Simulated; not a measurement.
# TiI3: results and run times by method

The system is a crystal of composition TiI3. A relaxation of cell and atoms at the r²SCAN level (8 atoms, 6×6×6 k mesh) took 5.7 min, on 1 thread of a virtual AMD Turin (Zen 5).

Starting cell: 8 atoms, space group P6_3/mcm, edges of 7.142, 7.142 and 6.510 Å, angles of 90°, 90° and 120°, 35.94 Å³ per atom. Relaxations of cell and atoms, run with an electronic-structure code. Further output: populations. Settings: a 6×6×6 k mesh; spin-polarised.
- PBE-D3(BJ) (plane waves to 420 eV with PAW): 13 min on 1 thread of an Intel Xeon at 2.7 GHz; relaxed volume 33.58 Å³/atom, no gap, net moment 0.33 μB
- r²SCAN (plane waves to 500 eV with PAW): 5.7 min on 1 thread of a virtual AMD Turin (Zen 5); relaxed volume 39.43 Å³/atom, no gap, net moment 2.00 μB

No cost ratio is given, since the runs differ in hardware and settings.

The r²SCAN run was launched with `dft run input.yaml --threads 1 --pin off --max-ram 3072MiB --backend cpu --events-out ev --progress --plain --runs-dir out`.

Each time is the wall time of a single run on a host shared with other jobs, which makes it rough. The times of the program are those of a development build of December 2026. With spin, its times can include a search for a lower state. Some runs may not have reached the lowest state. The results hold for the settings shown, and need not be converged.
